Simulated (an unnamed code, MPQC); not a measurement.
# CH2Br at 9 levels of theory: results, times and hardware

CH2Br (SMILES [CH2+]Br) has 4 atoms, and is taken here with a charge of +1 and with spin multiplicity 1. A run at the CCSD(T)/def2-QZVPP level (196 basis functions) took 11 s in the unnamed code, on 2 threads of an AMD EPYC 9R14 (Zen 4). Every run below took under five minutes.

Neighbour distances: C–Br 1.74 Å, C–H 1.09 Å. Single points, run with the unnamed code. Hardware for each run: 2 threads of an AMD EPYC 9R14 (Zen 4).

| Method | Basis | Energy (hartree) | Correlation energy (hartree) | Wall time | Notes |
| --- | --- | --- | --- | --- | --- |
| LDA | def2-TZVPP | −2609.15514 | – | 0.36 s |  |
| PBE-D4 | def2-TZVPP | −2612.65903 | – | 0.52 s |  |
| r²SCAN-D4 | def2-TZVPP | −2613.05371 | – | 1.0 s |  |
| B3LYP-D4 | def2-TZVPP | −2613.12893 | – | 0.68 s |  |
| PBE0-D4 | def2-SVP (56 functions) | −2612.38872 | – | 0.44 s |  |
| ωB97M-V | def2-TZVPP | −2612.92861 | – | 1.8 s |  |
| B2PLYP | def2-TZVPP | −2612.67777 | – | 1.2 s | 10 frozen orbitals |
| CCSD(T) | def2-TZVPP | −2611.56200 | −0.45694 | 2.0 s | 10 frozen orbitals |
| CCSD(T) | def2-QZVPP (196 functions) | −2611.91797 | −0.76136 | 11 s | 10 frozen orbitals |

On like hardware and at like settings, ωB97M-V/def2-TZVPP took about 1.8 times as long as r²SCAN-D4/def2-TZVPP, B2PLYP/def2-TZVPP about 1.2 times and CCSD(T)/def2-TZVPP about 2.0 times. No ratio to r²SCAN-D4/def2-TZVPP is drawn for B3LYP-D4/def2-TZVPP, PBE0-D4/def2-SVP or CCSD(T)/def2-QZVPP, because of different settings or a very short run.

Another geometry was used too. Neighbour distances: C–Br 1.83 Å, C–H 1.07 Å. Single point, computed with MPQC 2.3.1. Settings: cc-pVTZ (101 functions); started from an earlier run. MP2 (10 frozen orbitals) took 4.1 min on 1 thread of an Intel Xeon at 2.5 GHz (Skylake/Cascade Lake). Result: energy −2611.51403 hartree, correlation energy −0.36778 hartree.

The CCSD(T)/def2-QZVPP run was launched with `dft run input.yaml --threads 2 --pin off --max-ram 5120MiB --backend cpu --events-out ev --progress --plain --runs-dir out`.

Times are wall-clock times, each measured once on a host shared with other jobs, which makes it rough. The times of the unnamed code are those of a development build of December 2026. Unless noted, its times include a search for a lower state from other starts. Results belong to these settings; their convergence is not shown here.
